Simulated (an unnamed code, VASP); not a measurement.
How long does r²SCAN take for LaGa3?

The system is a crystal of composition LaGa3. A run at the r²SCAN level (4 atoms, 7×7×7 k mesh) needed 5.2 min in VASP, with 1 MPI rank on an Intel Xeon Platinum 8488C (Sapphire Rapids).

Starting cell: 4 atoms, space group I4/mmm, edges of 4.964 Å, angles of 115.5°, 115.5° and 98°, 22.85 Å³ per atom. Relaxation of cell and atoms, computed with the unnamed code. Settings: plane waves to 420 eV with PAW; a 5×5×5 k mesh; no spin polarisation; PBE. Result: relaxed volume 26.34 Å³/atom, gap 0.31 eV.

A busy host probably lengthened the run of PBE.

Another cell: 4 atoms, space group I4/mmm, edges of 4.062, 4.062 and 5.492 Å, angles of 68.3°, 68.3° and 90°, 19.31 Å³ per atom. Single point with forces, stress and fields on a grid, run with VASP 6.6.1. Settings: plane waves to 520 eV with PAW (Ga_d, La); a 7×7×7 k mesh; no spin polarisation. r²SCAN took 5.2 min with 1 MPI rank on an Intel Xeon Platinum 8488C (Sapphire Rapids). Result: no gap, pressure 13.9 GPa.

The time of r²SCAN includes a first step with PBE, which took 62 s.

Each step of the r²SCAN run was launched with:
    mpirun -np 1 vasp_std > vasp.out

Times are wall-clock times, each measured once on a shared host, where other jobs can slow it. The unnamed code was a development build of December 2026. Gaps are read on the k mesh, which can miss the band edges. Results belong to these settings; their convergence is not shown here.
